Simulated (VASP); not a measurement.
# How long does r²SCAN take for Be2SeO2?

The system is a crystal of composition Be2SeO2. A run at the r²SCAN level (5 atoms, 12×12×4 k mesh) finished in 7.6 min in VASP, with 1 MPI rank on an AMD EPYC (Zen 5). Every run below took under ten minutes.

Cell: 5 atoms, space group P-3m1, edges of 2.706, 2.706 and 11.493 Å, angles of 90°, 90° and 120°, 14.58 Å³ per atom. Single points with forces and stress, computed with VASP 6.6.1. Settings: a 12×12×4 k mesh; no spin polarisation. Each one ran with 1 MPI rank on an AMD EPYC (Zen 5).

| Method | Basis | Gap (eV) | Pressure (GPa) | Largest force (eV/Å) | Wall time | Notes |
| --- | --- | --- | --- | --- | --- | --- |
| PBE | PAW (Be, O, Se), 600 eV | none | −0.1 | 0.002 | 99 s |  |
| r²SCAN | PAW (Be, O, Se), 660 eV | none | −2.4 | 0.058 | 7.6 min | also fields on a grid |

No ratio is drawn from the two times, since the runs differ in settings. The time of r²SCAN includes a first step with PBE, which took 80 s.

Each step of the r²SCAN run was launched with `mpirun -np 1 vasp_std > vasp.out`.

Each time is the wall time of a single run on a shared host, where other jobs can slow it. Results belong to these settings; their convergence is not shown here.
